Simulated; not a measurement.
# How long does r²SCAN take for OsO3?

The system is a crystal of composition OsO3. A run at the r²SCAN level (4 atoms, 10×10×10 k mesh) took 19 s, on 2 threads of an Arm Neoverse V2.

Cell: 4 atoms, space group Pm-3m, edges of 3.758 Å, angles of 90°, 13.27 Å³ per atom. Single points with forces, stress and populations, computed with an electronic-structure code. Settings: a 10×10×10 k mesh; spin-polarised. Hardware for each run: 2 threads of an Arm Neoverse V2.

| Method | Basis | Gap (eV) | Pressure (GPa) | Net moment (μB) | Wall time | Notes |
| --- | --- | --- | --- | --- | --- | --- |
| PBE | PAW, 420 eV | none | 0.0 | 0.10 | 8.4 s |  |
| r²SCAN | PAW, 500 eV | none | −5.6 | 0.22 | 19 s | also fields on a grid |

No cost ratio is given, since the runs differ in settings.

The r²SCAN run was launched with `dft run input.yaml --threads 2 --pin off --max-ram 2662MiB --backend cpu --events-out ev --progress --plain --runs-dir out`.

Times are wall-clock times, each measured once on a host shared with other jobs, which makes it rough. The times of the program are those of a development build of December 2026. With spin, its times can include a search for a lower state. Results belong to these settings; their convergence is not shown here.
